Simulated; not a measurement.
# What PBE and HSE06 cost for Ca31CuO32

The system is a supercell of composition Ca31CuO32 with a charge of −1 per cell. A run at the HSE06 level (64 atoms, 1×1×1 shifted k mesh) took 13 s, on one NVIDIA GB200 GPU and 8 threads of an Arm Neoverse V2.

Cell: 64 atoms, edges of 9.535 Å, angles of 90°, 13.55 Å³ per atom. Single points with forces, populations and analysis of states, run with an electronic-structure code. Settings: a 1×1×1 shifted k mesh; no spin polarisation; symmetry off.

| Method | Basis | Gap (eV) | Largest force (eV/Å) | Wall time | Hardware |
| --- | --- | --- | --- | --- | --- |
| PBE | PAW, 420 eV | 2.64 | 0.217 | 11 s | 1 × NVIDIA H100 + 2 threads, AMD EPYC 7R13 (Zen 3) |
| r²SCAN | PAW, 500 eV | 2.94 | 0.138 | 14 s | 1 × NVIDIA H100 + 2 threads, AMD EPYC 7R13 (Zen 3) |
| HSE06 | PAW, 420 eV | 4.49 | 0.287 | 13 s | 1 × NVIDIA GB200 + 8 threads, Arm Neoverse V2 |

No ratio to PBE is drawn for r²SCAN or HSE06, since the runs differ in hardware or settings. The gap is 1.85 eV wider with HSE06 than with PBE.

The HSE06 run was launched with `dft run in.yaml --threads 8 --pin off --max-ram 118750MiB --runs-dir r --events-out ev --progress --plain --backend cuda --devices 0, --max-vram 170GiB`.

Each time is the wall time of a single run on a host shared with other jobs, which makes it rough. Other jobs may have used the GPU too. The times of the program are those of a development build of December 2026. Gaps lie between the cell's highest filled and lowest empty level on the k mesh. The results hold for the settings shown, and need not be converged.
